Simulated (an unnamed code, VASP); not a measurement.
# The cost of calculations on Er

The system is a crystal of composition Er. A run at the PBE0 level (2 atoms, 5×5×3 k mesh) finished in 96 min in VASP, with 4 MPI ranks on an Intel Xeon Platinum 8259CL (Cascade Lake).

Cell: 2 atoms, space group P6_3/mmc, edges of 3.689, 3.689 and 5.880 Å, angles of 90°, 90° and 120°, 34.65 Å³ per atom. Single points with forces, stress and populations, run with VASP 6.6.1. Settings: a 5×5×3 k mesh; spin-polarised.
- PBE (plane waves to 600 eV with PAW (Er)): 5.4 min with 1 MPI rank on an Intel Xeon Platinum 8481C (Sapphire Rapids); no gap, pressure 0.0 GPa, net moment 4.55 μB
- PBE0 (plane waves to 520 eV with PAW (Er); also fields on a grid): 96 min with 4 MPI ranks on an Intel Xeon Platinum 8259CL (Cascade Lake); no gap, pressure −3.0 GPa, net moment 7.46 μB

No cost ratio is given, since the runs differ in hardware and settings. The time of PBE0 includes a first step with PBE, which took 2.0 min.

Another cell: 2 atoms, space group P6_3/mmc, edges of 3.550, 3.550 and 5.590 Å, angles of 90°, 90° and 120°, 30.50 Å³ per atom. Single points with forces and stress, computed with the unnamed code. Settings: no spin polarisation.
- PBE (plane waves to 420 eV with PAW; 8×8×5 mesh): no gap, pressure 3.0 GPa
- r²SCAN (plane waves to 500 eV with PAW; 9×9×5 mesh; also fields on a grid): no gap, pressure 2.0 GPa

Each step of the PBE0 run was launched with `mpirun -np 4 vasp_std > vasp.out`.

Times are wall-clock times, each measured once on a shared host, where other jobs can slow it. The unnamed code was a development build of December 2026. Some runs may not have reached the lowest state. Results belong to these settings; their convergence is not shown here.
